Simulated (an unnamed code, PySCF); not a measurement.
# C4H4N2O2: results and run times by method

C4H4N2O2 (SMILES Cc1nnc(C=O)o1) has 12 atoms, and is taken here as neutral and with spin multiplicity 1.

Neighbour distances include: C–O 1.20 to 1.36 Å, N–N 1.33 Å, C–N 1.30 Å, C–C 1.46 to 1.47 Å. Single points, computed with the unnamed code. Each run used 4 threads of an Arm Neoverse V1.

| Method | Basis | Energy (hartree) | Wall time | Notes |
| --- | --- | --- | --- | --- |
| r²SCAN-D4 | def2-SVP (132 functions) | −414.21240 | 1.7 s | no search from other starts |
| HF | STO-3G (44 functions) | −407.06635 | 0.18 s |  |

No ratio is drawn from the two times, since the runs differ in settings.

Another geometry was used too. Neighbour distances include: C–O 1.21 to 1.40 Å, N–N 1.32 Å, C–N 1.29 Å, C–C 1.48 to 1.49 Å. TDDFT calculation with polarisability, run with PySCF 2.14.0 (with in-house routines). Settings: def2-SVPD (198 functions); density fitting; ωB97X-D (5 singlets and 2 triplets). Result: lowest singlet excitation 3.76 eV, HOMO–LUMO gap 9.33 eV.

The r²SCAN-D4/def2-SVP run was launched with `dft run input.yaml --threads 4 --pin off --max-ram 7830MiB --events-out events.jsonl --progress --plain --runs-dir runs`.

Times are wall-clock times, each measured once on a shared host, where other jobs can slow it. The times of the unnamed code are those of a development build of December 2026. Unless noted, its times include a search for a lower state from other starts. The results hold for the settings shown, and need not be converged.
